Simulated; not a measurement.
# The cost of calculations on C10H20OS

C10H20OS (SMILES CCCCCCCCSC(C)=O) has 32 atoms, and is taken here as neutral and with spin multiplicity 3, which need not be its ground state. A run at the PBE0-D4/def2-SVP level (272 basis functions) needed 21 s, on 4 threads of an Arm Neoverse V2. Every run below took under a minute.

Neighbour distances: C–S 1.79 to 1.83 Å, C–O 1.21 Å, C–C 1.51 to 1.53 Å, C–H 1.10 to 1.11 Å. Single points, computed with an electronic-structure code. Settings: def2-SVP (272 functions); unrestricted; no search from other starts. Hardware for each run: 4 threads of an Arm Neoverse V2.
- PBE-D4 (started from an earlier run): 11 s; energy −865.14635 hartree
- PBE0-D4: 21 s; energy −865.25387 hartree

No ratio is drawn from the two times, since the runs differ in settings.

The PBE0-D4 run was launched with `dft run in.yaml --threads 4 --pin off --events-out ev --progress --plain --max-ram 6963MiB`.

Each time is the wall time of a single run on a shared host, where other jobs can slow it. The program was a development build of December 2026, and later builds may differ in speed. Results belong to these settings; their convergence is not shown here.
